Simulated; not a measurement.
CHAgFSi: results and run times by method

CHAgFSi has 5 atoms, and is taken here as neutral and with spin multiplicity 2. A run at the CCSD(T)/def2-SVP level (82 basis functions) needed 89 s, on 1 thread of an Intel Xeon at 2.5 GHz (Skylake/Cascade Lake). Every run below took under five minutes.

Neighbour distances: Ag–Si 2.41 Å, Si–C 1.82 Å, C–F 1.34 Å, C–H 1.11 Å. Single points, computed with an electronic-structure code. Settings: unrestricted; core potential. Each run used 1 thread of an Intel Xeon at 2.5 GHz (Skylake/Cascade Lake).

Method   Basis                       Energy (hartree)  Correlation energy (hartree)  Wall time  Notes
MP2      def2-TZVPP (174 functions)  −574.07139        −1.15720                      46 s       7 frozen orbitals
CCSD(T)  def2-SVP (82 functions)     −573.36627        −0.75872                      89 s       7 frozen orbitals

No cost ratio is given, since the runs differ in settings. ⟨S²⟩ of the unrestricted determinant reaches 1.24, against 0.75 for a pure spin state.

The CCSD(T)/def2-SVP run was launched with:
    dft run input.yaml --threads 1 --pin off --max-ram 2610MiB --events-out events.jsonl --progress --plain --runs-dir runs

Times are wall-clock times, each measured once on a shared host, where other jobs can slow it. The program was a development build of December 2026, and later builds may differ in speed. Unless noted, its times include a search for a lower state from other starts. The results hold for the settings shown, and need not be converged.
